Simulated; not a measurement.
How long does ωB97 take for Ge2H3F3?

Ge2H3F3 has 8 atoms, and is taken here with a charge of +1 and with spin multiplicity 2. A run at the ωB97/def2-SVP level (121 basis functions) took 7.5 s, on 4 threads of an Arm Neoverse V2. Every run below took under a minute.

Neighbour distances: Ge–Ge 2.42 Å, Ge–F 1.72 Å, Ge–H 1.53 Å. Single points with forces, computed with an electronic-structure code. Settings: unrestricted. Hardware for each run: 4 threads of an Arm Neoverse V2.

Method  Basis                       Energy (hartree)  Wall time
wPBEh   def2-TZVPD (255 functions)  −4454.38559       14 s
ωB97    def2-SVP (121 functions)    −4454.52687       7.5 s

No cost ratio is given, since the runs differ in settings.

The ωB97/def2-SVP run was launched with:
    dft run in.yaml --threads 4 --pin off --events-out ev --progress --plain --max-ram 10444MiB

Times are wall-clock times, each measured once on a host shared with other jobs, which makes it rough. The program was a development build of December 2026, and later builds may differ in speed. Unless noted, its times include a search for a lower state from other starts. Results belong to these settings; their convergence is not shown here.
